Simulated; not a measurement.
# CH6BNSi: results and run times by method

CH6BNSi (SMILES CN1B[SiH2]1) has 10 atoms, and is taken here as neutral and with spin multiplicity 1. A run at the CCSD(T)/def2-TZVPP level (219 basis functions) finished in 62 s, on 2 threads of an Arm Neoverse V2. Every run below took under five minutes.

Neighbour distances include: Si–N 1.76 Å, B–Si 1.92 Å, C–N 1.44 Å, B–N 1.37 Å. Single points, computed with an electronic-structure code. Hardware for each run: 2 threads of an Arm Neoverse V2.

| Method | Basis | Energy (hartree) | Correlation energy (hartree) | HOMO–LUMO gap (eV) | Dipole (D) | Wall time | Notes |
| --- | --- | --- | --- | --- | --- | --- | --- |
| LDA | def2-TZVPP (219 functions) | −408.56650 | – | 4.61 | – | 1.3 s |  |
| revPBE-D4 | def2-TZVPP (219 functions) | −410.77886 | – | 4.75 | – | 2.2 s |  |
| B97M-V | def2-TZVPP (219 functions) | −410.78319 | – | 5.25 | – | 11 s |  |
| r²SCAN-D4 | def2-TZVPP (219 functions) | −410.75354 | – | 5.22 | 1.63 | 4.8 s | also forces |
| HSE06-D4 | def2-TZVPP (219 functions) | −410.57162 | – | 5.98 | – | 2.9 s |  |
| LC-ωPBE | def2-TZVPP (219 functions) | −410.67845 | – | 11.60 | – | 2.7 s |  |
| PBE0-D4 | def2-TZVPP (219 functions) | −410.58596 | – | 6.76 | – | 2.8 s |  |
| PBE-QIDH | def2-TZVPP (219 functions) | −410.47513 | – | – | – | 5.5 s | 8 frozen orbitals |
| MP2 | def2-QZVPP (421 functions) | −410.12573 | −0.64167 | – | – | 19 s | 8 frozen orbitals |
| RPA@PBE | def2-TZVPP (219 functions) | −410.46066 | −1.03703 | – | – | 5.0 s | 8 frozen orbitals |
| CCSD(T) | def2-TZVPP (219 functions) | −410.13872 | −0.66950 | – | – | 62 s | 8 frozen orbitals |

On like hardware and at like settings, PBE-QIDH/def2-TZVPP took about 4.2 times as long as LDA/def2-TZVPP, RPA@PBE/def2-TZVPP about 3.8 times and CCSD(T)/def2-TZVPP about 48 times. No ratio to LDA/def2-TZVPP is drawn for r²SCAN-D4/def2-TZVPP or MP2/def2-QZVPP, since the runs differ in settings.

The CCSD(T)/def2-TZVPP run was launched with `dft run in.yaml --threads 2 --pin off --events-out ev --progress --plain --max-ram 4352MiB`.

Each time is the wall time of a single run on a shared host, where other jobs can slow it. The times of the program are those of a development build of December 2026. Unless noted, its times include a search for a lower state from other starts. The results hold for the settings shown, and need not be converged.
